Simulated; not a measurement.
# CH4BNSSi at 11 levels of theory: results, times and hardware

CH4BNSSi has 9 atoms, and is taken here as neutral and with spin multiplicity 1. A run at the CCSD(T)/def2-TZVPP level (233 basis functions) finished in 2.5 min, on 2 threads of an Arm Neoverse V1.

Neighbour distances include: Si–S 2.29 Å, C–S 1.69 Å, B–S 2.08 Å, B–Si 1.95 Å. Single points, run with an electronic-structure code. Hardware for each run: 2 threads of an Arm Neoverse V1.

| Method | Basis | Energy (hartree) | Correlation energy (hartree) | HOMO–LUMO gap (eV) | Dipole (D) | Wall time | Notes |
| --- | --- | --- | --- | --- | --- | --- | --- |
| LDA | def2-TZVPP (233 functions) | −804.19722 | – | 4.17 | – | 2.1 s |  |
| BLYP-D4 | def2-TZVPP (233 functions) | −807.79968 | – | 4.25 | – | 3.4 s |  |
| B97M-V | def2-TZVPP (233 functions) | −807.65342 | – | 4.73 | – | 15 s |  |
| r²SCAN-D4 | def2-TZVPP (233 functions) | −807.70190 | – | 4.70 | 3.49 | 8.0 s | also forces |
| HSE06-D4 | def2-TZVPP (233 functions) | −807.40020 | – | 5.40 | – | 5.5 s |  |
| PBE0-D4 | def2-TZVPP (233 functions) | −807.42131 | – | 6.16 | – | 5.0 s |  |
| r²SCAN0-D4 | def2-TZVPP (233 functions) | −807.67465 | – | 6.43 | – | 8.5 s |  |
| PBE-QIDH | def2-TZVPP (233 functions) | −807.22077 | – | – | – | 9.0 s | 13 frozen orbitals |
| MP2 | def2-QZVPP (431 functions) | −806.64167 | −0.80413 | – | – | 35 s | 13 frozen orbitals |
| RPA@PBE | def2-TZVPP (233 functions) | −807.00723 | −1.25661 | – | – | 7.5 s | 13 frozen orbitals |
| CCSD(T) | def2-TZVPP (233 functions) | −806.64346 | −0.83047 | – | – | 2.5 min | 13 frozen orbitals |

With matching settings and hardware, PBE-QIDH/def2-TZVPP took about 4.4 times as long as LDA/def2-TZVPP, RPA@PBE/def2-TZVPP about 3.6 times and CCSD(T)/def2-TZVPP about 73 times. No ratio to LDA/def2-TZVPP is drawn for r²SCAN-D4/def2-TZVPP or MP2/def2-QZVPP, since the runs differ in settings.

The CCSD(T)/def2-TZVPP run was launched with `dft run in.yaml --threads 2 --pin off --events-out ev --progress --plain --max-ram 4352MiB`.

Each time is the wall time of a single run on a host shared with other jobs, which makes it rough. The program was a development build of December 2026, and later builds may differ in speed. Unless noted, its times include a search for a lower state from other starts. Results belong to these settings; their convergence is not shown here.
